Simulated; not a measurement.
# How long does CCSD(T) take for C4H4FNS2?

C4H4FNS2 (SMILES Cc1snc(F)c1S) has 12 atoms, and is taken here as neutral and with spin multiplicity 1. A run at the CCSD(T)/def2-SVP level (140 basis functions) took 7.8 s, on 4 threads of an AMD EPYC 9R45 (Zen 5). Every run below took under ten seconds.

Neighbour distances include: N–S 1.66 Å, C–S 1.73 to 1.76 Å, C–F 1.32 Å, C–N 1.29 Å. Single points, computed with an electronic-structure code. Each one ran with 4 threads of an AMD EPYC 9R45 (Zen 5).

| Method | Basis | Energy (hartree) | Correlation energy (hartree) | Wall time | Notes |
| --- | --- | --- | --- | --- | --- |
| MP2 | def2-TZVPP (326 functions) | −1104.30459 | −1.43309 | 3.3 s | 16 frozen orbitals |
| CCSD(T) | def2-SVP (140 functions) | −1103.45162 | −1.22555 | 7.8 s | 16 frozen orbitals |

No cost ratio is given, since the runs differ in settings.

Another geometry was used too. Neighbour distances include: N–S 1.63 Å, C–S 1.73 to 1.76 Å, C–F 1.33 Å, C–N 1.30 Å. Single point, computed with an electronic-structure code. Settings: def2-SVP (140 functions); no search from other starts. r²SCAN-D4 took 0.66 s on 4 threads of an AMD EPYC 9R45 (Zen 5). Result: energy −1105.10644 hartree.

The CCSD(T)/def2-SVP run was launched with `dft run input.yaml --threads 4 --pin off --max-ram 7830MiB --events-out events.jsonl --progress --plain --runs-dir runs`.

Each time is the wall time of a single run on a shared host, where other jobs can slow it. The times of the program are those of a development build of December 2026. Unless noted, its times include a search for a lower state from other starts. The results hold for the settings shown, and need not be converged.
